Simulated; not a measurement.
How long does HSE06 take for Si48C46Bi?

The system is a supercell of composition Si48C46Bi. A run at the HSE06 level (95 atoms, 1×1×1 shifted k mesh) needed 12 min, on 7 threads of an Arm Neoverse V2.

Starting cell: 95 atoms, edges of 9.234, 10.663 and 10.076 Å, angles of 90°, 10.44 Å³ per atom. Relaxation of the atoms, run with an electronic-structure code. Further output: populations. Settings: plane waves to 420 eV with PAW; a 1×1×1 shifted k mesh; spin-polarised; symmetry off. PBEsol took 3.1 min on 7 threads of an Arm Neoverse V2. Result: gap 0.36 eV, net moment 1.00 μB.

Cell: 95 atoms, edges of 9.234, 10.663 and 10.076 Å, angles of 90°, 10.44 Å³ per atom. Its atoms' positions may differ from those above. Single point with forces, populations and analysis of states, computed with an electronic-structure code. Settings: plane waves to 420 eV with PAW; a 1×1×1 shifted k mesh; spin-polarised; symmetry off. HSE06 took 12 min on 7 threads of an Arm Neoverse V2. Result: largest force 0.354 eV/Å.

At one k point in this cell, the results of HSE06 may be off.

Each time is the wall time of a single run on a shared host, where other jobs can slow it. The program was a development build of December 2026, and later builds may differ in speed. With spin, its times can include a search for a lower state. Gaps lie between the cell's highest filled and lowest empty level on the k mesh. The results hold for the settings shown, and need not be converged.
